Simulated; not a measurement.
# What PBE and r²SCAN cost for VIn2S3

The system is a crystal of composition VIn2S3. A run at the r²SCAN level (6 atoms, 12×12×4 k mesh) took 3.2 min, on 1 thread of an Intel Xeon Platinum 8488C (Sapphire Rapids). Every run below took under five minutes.

Cell: 6 atoms, space group P-3m1, edges of 3.644, 3.644 and 11.044 Å, angles of 90°, 90° and 120°, 21.16 Å³ per atom. Single points with forces, stress and populations, computed with an electronic-structure code. Settings: a 12×12×4 k mesh; spin-polarised. Each one ran with 1 thread of an Intel Xeon Platinum 8488C (Sapphire Rapids).
- PBE (plane waves to 420 eV with PAW; also bands on a path, DOS and Bader charges): 2.4 min; no gap, pressure 0.0 GPa, largest force 0.000 eV/Å, net moment 1.64 μB
- r²SCAN (plane waves to 500 eV with PAW): 3.2 min; no gap, pressure −0.7 GPa, largest force 0.217 eV/Å, net moment 1.81 μB

No ratio is drawn from the two times, since the runs differ in settings.

The r²SCAN run was launched with `dft run input.yaml --threads 1 --pin off --max-ram 2560MiB --backend cpu --events-out ev --progress --plain --runs-dir out`.

Times are wall-clock times, each measured once on a shared host, where other jobs can slow it. The times of the program are those of a development build of December 2026. With spin, its times can include a search for a lower state. Some runs may not have reached the lowest state. The results hold for the settings shown, and need not be converged.
